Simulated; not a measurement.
# Timings for Hf2Al: PBE and r²SCAN

The system is a crystal of composition Hf2Al. A relaxation of cell and atoms at the r²SCAN level (6 atoms, 10×10×10 k mesh) needed 6.9 min, on 1 thread of an Arm Neoverse V2. Every run below took under ten minutes.

Starting cell: 6 atoms, space group I4/mcm, edges of 5.477 Å, angles of 103.1°, 103.1° and 123.2°, 20.16 Å³ per atom. Relaxations of cell and atoms, run with an electronic-structure code. Settings: a 10×10×10 k mesh; no spin polarisation. Each run used 1 thread of an Arm Neoverse V2.
- PBE (plane waves to 420 eV with PAW): 3.6 min; relaxed volume 20.45 Å³/atom, no gap
- r²SCAN (plane waves to 500 eV with PAW): 6.9 min; relaxed volume 20.24 Å³/atom, no gap

No cost ratio is given, since the runs differ in settings.

The r²SCAN run was launched with `dft run input.yaml --threads 1 --pin off --max-ram 3072MiB --backend cpu --events-out ev --progress --plain --runs-dir out`.

Each time is the wall time of a single run on a host shared with other jobs, which makes it rough. The program was a development build of December 2026, and later builds may differ in speed. Results belong to these settings; their convergence is not shown here.
